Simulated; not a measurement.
# The cost of calculations on C2H14N4STi

C2H14N4STi has 22 atoms, and is taken here as neutral and with spin multiplicity 1. A run at the CCSD(T)/def2-TZVPP level finished in 63 s, on one NVIDIA H100 GPU and 4 threads of an AMD EPYC 7R13 (Zen 3). Every run below took under five minutes.

Neighbour distances include: Ti–S 3.08 Å, Ti–N 1.87 to 2.00 Å, C–N 1.45 Å, Ti–H 2.29 Å. The geometry comes from a search for a transition state. Single points, computed with an electronic-structure code. Settings: def2-TZVPP. Hardware for each run: one NVIDIA H100 GPU and 4 threads of an AMD EPYC 7R13 (Zen 3).

| Method | Energy (hartree) | Dipole (D) | Wall time | Notes |
| --- | --- | --- | --- | --- |
| PBE-D4 | −1550.81999 | 3.73 | 3.0 s | also forces |
| r²SCAN-D4 | −1551.34739 | 3.85 | 3.9 s | also forces |
| B3LYP-D4 | −1551.64159 | 3.80 | 4.1 s | also forces |
| PBE0-D4 | −1550.87336 | 3.83 | 4.0 s | also forces |
| ωB97M-V | −1551.31882 | 3.82 | 5.8 s | also forces |
| PBE-QIDH | −1550.61366 | – | 5.0 s |  |
| MP2 | −1549.70767 | – | 4.1 s |  |
| CCSD(T) | −1549.85992 | – | 63 s |  |

No ratio to PBE-D4 is drawn for the higher levels, because of different settings or a GPU on a shared host.

Times are wall-clock times, each measured once on a host shared with other jobs, which makes it rough. Other jobs may have used the GPU too. The program was a development build of December 2026, and later builds may differ in speed. Unless noted, its times include a search for a lower state from other starts. The results hold for the settings shown, and need not be converged.
